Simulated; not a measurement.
The cost of calculations on Zr3P3

Zr3P3 has 6 atoms, and is taken here with a charge of +1 and with spin multiplicity 1. A run at the CCSD(T)/def2-SVP level (147 basis functions) needed 69 s, on 4 threads of an Arm Neoverse V2, building on an earlier run. Every run below took under five minutes.

Neighbour distances: Zr–Zr 2.71 to 3.54 Å, Zr–P 2.41 to 2.59 Å. Single points, run with an electronic-structure code. Settings: no search from other starts; core potential. Hardware for each run: 4 threads of an Arm Neoverse V2.

Method     Basis                      Energy (hartree)  Correlation energy (hartree)  HOMO–LUMO gap (eV)  Wall time  Notes
PBE-D4     def2-TZVP (231 functions)  −1164.74372       –                             0.64                4.6 s      started from an earlier run
r²SCAN-D4  def2-TZVP (231 functions)  −1165.12691       –                             0.86                12 s       started from an earlier run
PBE0-D4    def2-TZVP (231 functions)  −1164.71617       –                             2.04                9.5 s
CCSD(T)    def2-SVP (147 functions)   −1162.45264       −1.21499                      –                   69 s       15 frozen orbitals; started from an earlier run

No ratio to PBE-D4/def2-TZVP is drawn for r²SCAN-D4/def2-TZVP, PBE0-D4/def2-TZVP or CCSD(T)/def2-SVP, because of different settings or a start from an earlier run. The T1 diagnostic reaches 0.054, so coupled cluster is less dependable here than usual.

The CCSD(T)/def2-SVP run was launched with:
    dft run in.yaml --threads 4 --pin off --events-out ev --progress --plain --max-ram 4787MiB

Each time is the wall time of a single run on a host shared with other jobs, which makes it rough. The program was a development build of December 2026, and later builds may differ in speed. Results belong to these settings; their convergence is not shown here.
